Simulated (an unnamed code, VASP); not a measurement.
CaCu2Cl4: PBEsol and r²SCAN

The system is a crystal of composition CaCu2Cl4. A relaxation of cell and atoms at the r²SCAN+rVV10 level (7 atoms, 6×6×6 k mesh) took 1.7 min in the unnamed code, on 4 threads of an Intel Xeon at 2.5 GHz (Skylake/Cascade Lake).

Starting cell: 7 atoms, space group I4/mmm, edges of 5.682 Å, angles of 107.3°, 107.3° and 113.8°, 20.09 Å³ per atom. Relaxation of cell and atoms, computed with the unnamed code. Further output: fields on a grid. Settings: plane waves to 500 eV with PAW; a 6×6×6 k mesh; no spin polarisation. r²SCAN+rVV10 took 1.7 min on 4 threads of an Intel Xeon at 2.5 GHz (Skylake/Cascade Lake). Result: relaxed volume 20.75 Å³/atom, gap 0.53 eV.

The cell is the same as at the start above. Single point with forces and stress, computed with VASP 6.6.1. Settings: plane waves to 600 eV with PAW (Ca_sv, Cl, Cu); a 4×4×4 k mesh; no spin polarisation; PBEsol. Result: gap 0.05 eV, pressure 0.1 GPa, largest force 0.027 eV/Å.

A busy host probably lengthened the run of PBEsol.

The r²SCAN+rVV10 run was launched with:
    dft run input.yaml --threads 4 --pin off --max-ram 4608MiB --backend cpu --events-out ev --progress --plain --runs-dir out

Times are wall-clock times, each measured once on a host shared with other jobs, which makes it rough. The unnamed code was a development build of December 2026, and later builds may differ in speed. Gaps are read on the k mesh, which can miss the band edges. Results belong to these settings; their convergence is not shown here.
